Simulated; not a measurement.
# How long does PBE0 take for C2H8AlClGe?

C2H8AlClGe (SMILES [CH3][Al]([Cl])[CH2][GeH3]) has 13 atoms, and is taken here as neutral and with spin multiplicity 3, which need not be its ground state. A run at the PBE0/def2-SVPD level (193 basis functions) finished in 34 s, on 2 threads of an Intel Xeon Platinum 8259CL (Cascade Lake). Every run below took under a minute.

Neighbour distances include: Ge–C 1.98 Å, Al–Cl 2.13 Å, Al–C 1.95 Å, Ge–H 1.55 Å. Single point, run with an electronic-structure code. Settings: def2-SVPD (193 functions); unrestricted. PBE0 took 34 s on 2 threads of an Intel Xeon Platinum 8259CL (Cascade Lake). Result: energy −2859.39262 hartree.

Another geometry was used too. Neighbour distances include: Ge–C 1.97 Å, Al–Cl 2.03 Å, Al–C 1.99 to 2.00 Å, Ge–H 1.50 Å. Single point, computed with an electronic-structure code. Settings: def2-SVP (136 functions); unrestricted; no search from other starts. r²SCAN-D4 took 7.5 s on 2 threads of an Intel Xeon Platinum 8259CL (Cascade Lake). Result: energy −2859.90393 hartree.

The PBE0/def2-SVPD run was launched with `dft run input.yaml --threads 2 --pin off --max-ram 5220MiB --events-out events.jsonl --progress --plain --runs-dir runs`.

Times are wall-clock times, each measured once on a shared host, where other jobs can slow it. The program was a development build of December 2026, and later builds may differ in speed. Unless noted, its times include a search for a lower state from other starts. Results belong to these settings; their convergence is not shown here.
